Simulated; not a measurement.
# K3Sn3I9 at 6 levels of theory: results, times and hardware

K3Sn3I9 has 15 atoms, and is taken here as neutral and with spin multiplicity 1. A run at the RPA@PBE/def2-SVP level (384 basis functions) took 11 s, on one NVIDIA H100 GPU and 2 threads of an AMD EPYC 7R13 (Zen 3), building on an earlier run. Every run below took under a minute.

Neighbour distances: Sn–I 2.81 to 3.16 Å, K–I 3.28 to 3.96 Å, K–Sn 4.12 Å, K–K 4.65 Å. Single points, run with an electronic-structure code. Settings: no search from other starts. Each run used one NVIDIA H100 GPU and 2 threads of an AMD EPYC 7R13 (Zen 3).
- PBE-D4 (def2-SVP, 384 functions; core potential; started from an earlier run): 3.9 s; energy −5121.83110 hartree, HOMO–LUMO gap 1.53 eV
- r²SCAN-D4 (def2-TZVP, 699 functions; density fitting; core potential; started from an earlier run): 8.6 s; energy −5124.08827 hartree, HOMO–LUMO gap 1.99 eV
- HF (STO-3G, 363 functions): 8.5 s; energy −81326.33562 hartree, HOMO–LUMO gap 8.77 eV
- PBE0-D4 (def2-SVP, 384 functions; core potential; started from an earlier run): 8.5 s; energy −5122.23660 hartree, HOMO–LUMO gap 3.11 eV
- MP2 (def2-SVP, 384 functions; 63 frozen orbitals; core potential; started from an earlier run): 9.1 s; energy −5109.50179 hartree, correlation energy −1.54539 hartree
- RPA@PBE (def2-SVP, 384 functions; 63 frozen orbitals; core potential; started from an earlier run): 11 s; energy −5110.20242 hartree, correlation energy −2.38214 hartree

No ratio to PBE-D4/def2-SVP is drawn for the higher levels, because of different settings or a start from an earlier run.

The RPA@PBE/def2-SVP run was launched with `dft run in.yaml --threads 2 --pin off --events-out ev --progress --plain --max-ram 22528MiB --backend cuda --devices 0, --max-vram 18GiB`.

Times are wall-clock times, each measured once on a shared host, where other jobs can slow it. Other jobs may have used the GPU too. The program was a development build of December 2026, and later builds may differ in speed. The results hold for the settings shown, and need not be converged.
